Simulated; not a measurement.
# Timings for K8Ta8O24F: PBEsol and HSE06

The system is a supercell of composition K8Ta8O24F with a charge of +1 per cell. A relaxation of the atoms at the HSE06 level (41 atoms, 1×1×1 shifted k mesh) finished in 82 s, on one NVIDIA GB300 GPU and 8 threads of an Arm Neoverse V2. Every run below took under five minutes.

Starting cell: 41 atoms, edges of 7.971 Å, angles of 90°, 12.35 Å³ per atom. Relaxation of the atoms, run with an electronic-structure code. Further output: populations and analysis of states. Settings: plane waves to 420 eV with PAW; a 1×1×1 shifted k mesh; no spin polarisation; symmetry off. HSE06 took 82 s on one NVIDIA GB300 GPU and 8 threads of an Arm Neoverse V2. Result: gap 3.56 eV.

At one k point in this cell, the results of HSE06 may be off.

Starting cell: 41 atoms, edges of 7.971 Å, angles of 90°, 12.35 Å³ per atom. Its atoms' positions may differ from those above. Relaxation of the atoms, run with an electronic-structure code. Further output: populations. Settings: plane waves to 420 eV with PAW; a 1×1×1 shifted k mesh; no spin polarisation; symmetry off. PBEsol took 12 s on one NVIDIA GB200 GPU and 8 threads of an Arm Neoverse V2. Result: gap 0.31 eV.

The HSE06 run was launched with `dft run in.yaml --threads 8 --pin off --max-ram 118750MiB --runs-dir r --events-out ev --progress --plain --backend cuda --devices 0,`.

Times are wall-clock times, each measured once on a shared host, where other jobs can slow it. Other jobs may have used the GPU too. The program was a development build of December 2026, and later builds may differ in speed. Gaps lie between the cell's highest filled and lowest empty level on the k mesh. The 1×1×1 mesh is coarse, and a denser one would cost more. The results hold for the settings shown, and need not be converged.
